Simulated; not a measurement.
# Ti2PTe2: results and run times by method

The system is a crystal of composition Ti2PTe2. A relaxation of cell and atoms at the r²SCAN level (5 atoms, 12×12×12 k mesh) finished in 6.6 min, on 2 threads of an Arm Neoverse V1. Every run below took under ten minutes.

Starting cell: 5 atoms, space group R-3m, edges of 9.484 Å, angles of 21.9°, 20.72 Å³ per atom. Relaxations of cell and atoms, run with an electronic-structure code. Settings: a 12×12×12 k mesh; no spin polarisation. Hardware for each run: 2 threads of an Arm Neoverse V1.

| Method | Basis | Relaxed volume (Å³/atom) | Gap (eV) | Wall time |
| --- | --- | --- | --- | --- |
| LDA | PAW, 420 eV | 20.36 | none | 2.7 min |
| PBE | PAW, 420 eV | 23.41 | none | 4.5 min |
| r²SCAN | PAW, 500 eV | 22.99 | none | 6.6 min |

No ratio to PBE is drawn for r²SCAN, since the runs differ in settings.

The r²SCAN run was launched with `dft run input.yaml --threads 2 --pin off --max-ram 5120MiB --backend cpu --events-out ev --progress --plain --runs-dir out`.

Times are wall-clock times, each measured once on a shared host, where other jobs can slow it. The program was a development build of December 2026, and later builds may differ in speed. Results belong to these settings; their convergence is not shown here.
